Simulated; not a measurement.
How long does PBE0 take for C40H34S8?

C40H34S8 has 82 atoms, and is taken here with a charge of +1 and with spin multiplicity 2. A run at the PBE0-D4/def2-SVP level (874 basis functions) took 30 s, on one NVIDIA H100 GPU and 4 threads of an AMD EPYC 7R13 (Zen 3). Every run below took under a minute.

Neighbour distances: C–S 1.73 to 1.76 Å, C–C 1.38 to 1.50 Å, C–H 1.10 to 1.11 Å. Single points, computed with an electronic-structure code. Settings: def2-SVP (874 functions); unrestricted; no search from other starts; density fitting. Each one ran with one NVIDIA H100 GPU and 4 threads of an AMD EPYC 7R13 (Zen 3).

Method   Energy (hartree)  Wall time  Notes
PBE-D4   −4724.83110       18 s       started from an earlier run
PBE0-D4  −4725.19695       30 s

No cost ratio is given, since the runs differ in settings.

The PBE0-D4 run was launched with:
    dft run in.yaml --threads 4 --pin off --events-out ev --progress --plain --max-ram 46080MiB --backend cuda --devices 0, --max-vram 37GiB

Each time is the wall time of a single run on a shared host, where other jobs can slow it. Other jobs may have used the GPU too. The times of the program are those of a development build of December 2026. Results belong to these settings; their convergence is not shown here.
